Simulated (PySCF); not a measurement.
# YH4O4 at 2 levels of theory: results, times and hardware

YH4O4 has 9 atoms, and is taken here with a charge of −1 and with spin multiplicity 1. A run at the M06-L level (107 basis functions) finished in 8.2 s in PySCF, on 2 threads of an Arm Neoverse V1, building on an earlier run. Every run below took under ten seconds.

Neighbour distances: Y–O 2.12 Å, O–H 0.96 Å. Single points with forces, run with PySCF 2.14.0. Settings: Y def2-SVP with ECP28, O def2-SVP, H def2-SVP (107 functions); density fitting; started from an earlier run. Hardware for each run: 2 threads of an Arm Neoverse V1.
- M06-L: 8.2 s; energy −341.62921 hartree, HOMO–LUMO gap 5.41 eV
- HF: 2.3 s; energy −339.68278 hartree, HOMO–LUMO gap 12.49 eV

No ratio is drawn from the two times, because of a start from an earlier run.

The M06-L run was launched with `OMP_NUM_THREADS=2 python run.py`.

Times are wall-clock times, each measured once on a host shared with other jobs, which makes it rough. Results belong to these settings; their convergence is not shown here.
